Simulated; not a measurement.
# What PBE and CCSD(T) cost for SiNH4S

SiNH4S has 7 atoms, and is taken here with a charge of −1 and with spin multiplicity 1. A run at the CCSD(T)/def2-TZVPPD level (204 basis functions) took 48 s, on 2 threads of an Arm Neoverse V2.

Neighbour distances include: Si–S 2.15 Å, N–S 1.59 Å, S–H 1.39 to 1.40 Å, Si–H 1.54 Å. Single points, computed with an electronic-structure code. Settings: def2-TZVPPD (204 functions). Each run used 2 threads of an Arm Neoverse V2.
- PBE-D4: 2.1 s; energy −744.39794 hartree
- r²SCAN-D4: 4.2 s; energy −744.68468 hartree
- B3LYP-D4: 3.0 s; energy −744.81772 hartree
- PBE0-D4: 2.9 s; energy −744.44544 hartree, HOMO–LUMO gap 2.96 eV
- ωB97M-V: 12 s; energy −744.68516 hartree
- CCSD(T) (11 frozen orbitals): 48 s; energy −743.73206 hartree, correlation energy −0.63431 hartree

On like hardware and at like settings, r²SCAN-D4 took about 2.0 times as long as PBE-D4, ωB97M-V about 5.5 times and CCSD(T) about 23 times. The highest filled level lies above zero in at least one run, where the extra charge is then held only by the finite basis.

The CCSD(T) run was launched with `dft run in.yaml --threads 2 --pin off --events-out ev --progress --plain --max-ram 4352MiB`.

Each time is the wall time of a single run on a host shared with other jobs, which makes it rough. The program was a development build of December 2026, and later builds may differ in speed. Unless noted, its times include a search for a lower state from other starts. Results belong to these settings; their convergence is not shown here.
